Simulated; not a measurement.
# Timings for C3H8GaN: PBE, CCSD(T) and more

C3H8GaN has 13 atoms, and is taken here as neutral and with spin multiplicity 1. A run at the CCSD(T)/def2-TZVPP level (284 basis functions) finished in 5.5 s, on one NVIDIA H100 GPU and 2 threads of an AMD EPYC 7R13 (Zen 3).

Neighbour distances include: Ga–C 2.07 to 2.27 Å, C–N 1.32 to 1.45 Å, C–C 1.39 Å, Ga–H 1.58 Å. Single points, computed with an electronic-structure code. Each run used one NVIDIA H100 GPU and 2 threads of an AMD EPYC 7R13 (Zen 3).

| Method | Basis | Energy (hartree) | Correlation energy (hartree) | HOMO–LUMO gap (eV) | Dipole (D) | Wall time | Notes |
| --- | --- | --- | --- | --- | --- | --- | --- |
| PBE-D4 | def2-TZVPP (284 functions) | −2098.25193 | – | 3.63 | 4.25 | 3.0 s | also forces |
| r²SCAN-D4 | def2-TZVPP (284 functions) | −2098.65400 | – | 4.00 | 4.33 | 4.9 s | also forces |
| PBE0-D4 | def2-TZVPP (284 functions) | −2098.30981 | – | 5.62 | – | 3.0 s |  |
| ωB97M-V | def2-TZVPP (284 functions) | −2098.57054 | – | 9.73 | 4.33 | 3.9 s | also forces |
| ωB97X-V | def2-TZVPP (284 functions) | −2098.53518 | – | 9.96 | – | 3.6 s |  |
| B2PLYP | def2-TZVPP (284 functions) | −2098.24011 | – | – | – | 2.6 s | 13 frozen orbitals |
| MP2 | def2-QZVPP (557 functions) | −2097.27222 | −1.25211 | – | – | 8.0 s | 13 frozen orbitals |
| CCSD(T) | def2-TZVPP (284 functions) | −2097.00653 | −1.03448 | – | – | 5.5 s | 13 frozen orbitals |

No ratio to PBE-D4/def2-TZVPP is drawn for the higher levels, because of different settings or a GPU on a shared host.

The CCSD(T)/def2-TZVPP run was launched with `dft run in.yaml --threads 2 --pin off --events-out ev --progress --plain --max-ram 32768MiB --backend cuda --devices 0, --max-vram 18GiB`.

Times are wall-clock times, each measured once on a host shared with other jobs, which makes it rough. Other jobs may have used the GPU too. The times of the program are those of a development build of December 2026. Unless noted, its times include a search for a lower state from other starts. The results hold for the settings shown, and need not be converged.
